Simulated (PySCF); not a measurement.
# C10H10Cl4N2Si at 2 levels of theory: results, times and hardware

C10H10Cl4N2Si has 27 atoms, and is taken here as neutral and with spin multiplicity 1. An NMR calculation at the PBE0/pcSseg-1 level (374 basis functions) took 2.1 min in PySCF, on 2 threads of an Intel Xeon 6975P-C (Granite Rapids).

Neighbour distances include: Si–Cl 2.19 Å, Si–N 2.01 Å, C–N 1.34 Å, C–C 1.39 Å. NMR calculations, run with PySCF 2.14.0 (with in-house routines). Settings: pcSseg-1 (374 functions); density fitting. Each one ran with 2 threads of an Intel Xeon 6975P-C (Granite Rapids).
- PBE0 (also field gradients, a triplet excitation and fields on a grid): 2.1 min; mean C shielding 41.7 ppm, mean H shielding 22.70 ppm, HOMO–LUMO gap 5.00 eV
- ωB97X-D: 2.6 min; mean C shielding 40.3 ppm, mean H shielding 22.78 ppm, HOMO–LUMO gap 8.61 eV

No ratio is drawn from the two times, since the runs differ in settings.

Each time is the wall time of a single run on a host shared with other jobs, which makes it rough. Results belong to these settings; their convergence is not shown here.
